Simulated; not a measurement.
# What LDA and CCSD(T) cost for CH6AlSSb

CH6AlSSb (SMILES [CH3][SbH][S][AlH2]) has 10 atoms, and is taken here as neutral and with spin multiplicity 1. A run at the CCSD(T)/def2-TZVPP level (249 basis functions) took 2.9 min, on 4 threads of an Arm Neoverse V1.

Neighbour distances include: Sb–S 2.44 Å, C–Sb 2.15 Å, Al–S 2.17 Å, Sb–H 1.71 Å. Single points, computed with an electronic-structure code. Settings: core potential. Each run used 4 threads of an Arm Neoverse V1.

| Method | Basis | Energy (hartree) | Correlation energy (hartree) | HOMO–LUMO gap (eV) | Dipole (D) | Wall time | Notes |
| --- | --- | --- | --- | --- | --- | --- | --- |
| LDA | def2-TZVPP (249 functions) | −919.46822 | – | 3.90 | – | 1.4 s |  |
| revPBE-D4 | def2-TZVPP (249 functions) | −922.60401 | – | 4.03 | – | 2.2 s |  |
| B97M-V | def2-TZVPP (249 functions) | −922.52106 | – | 4.32 | – | 10 s |  |
| r²SCAN-D4 | def2-TZVPP (249 functions) | −922.68750 | – | 4.50 | 1.82 | 6.0 s | also forces |
| BHLYP-D4 | def2-TZVPP (249 functions) | −922.59046 | – | 7.35 | – | 3.5 s |  |
| HSE06-D4 | def2-TZVPP (249 functions) | −922.36069 | – | 4.96 | – | 3.9 s |  |
| PBE0-D4 | def2-TZVPP (249 functions) | −922.37919 | – | 5.71 | – | 3.5 s |  |
| B2PLYP | def2-TZVPP (249 functions) | −922.17569 | – | – | – | 6.0 s | 15 frozen orbitals |
| MP2 | def2-QZVPP (459 functions) | −921.23989 | −1.06361 | – | – | 20 s | 15 frozen orbitals |
| RPA@PBE | def2-TZVPP (249 functions) | −921.37332 | −1.27681 | – | – | 6.0 s | 15 frozen orbitals |
| CCSD(T) | def2-TZVPP (249 functions) | −921.01325 | −0.85946 | – | – | 2.9 min | 15 frozen orbitals |

On like hardware and at like settings, B2PLYP/def2-TZVPP took about 4.3 times as long as LDA/def2-TZVPP, RPA@PBE/def2-TZVPP about 4.3 times and CCSD(T)/def2-TZVPP about 120 times. No ratio to LDA/def2-TZVPP is drawn for r²SCAN-D4/def2-TZVPP or MP2/def2-QZVPP, since the runs differ in settings.

The CCSD(T)/def2-TZVPP run was launched with `dft run in.yaml --threads 4 --pin off --events-out ev --progress --plain --max-ram 10444MiB`.

Times are wall-clock times, each measured once on a host shared with other jobs, which makes it rough. The program was a development build of December 2026, and later builds may differ in speed. Unless noted, its times include a search for a lower state from other starts. Results belong to these settings; their convergence is not shown here.
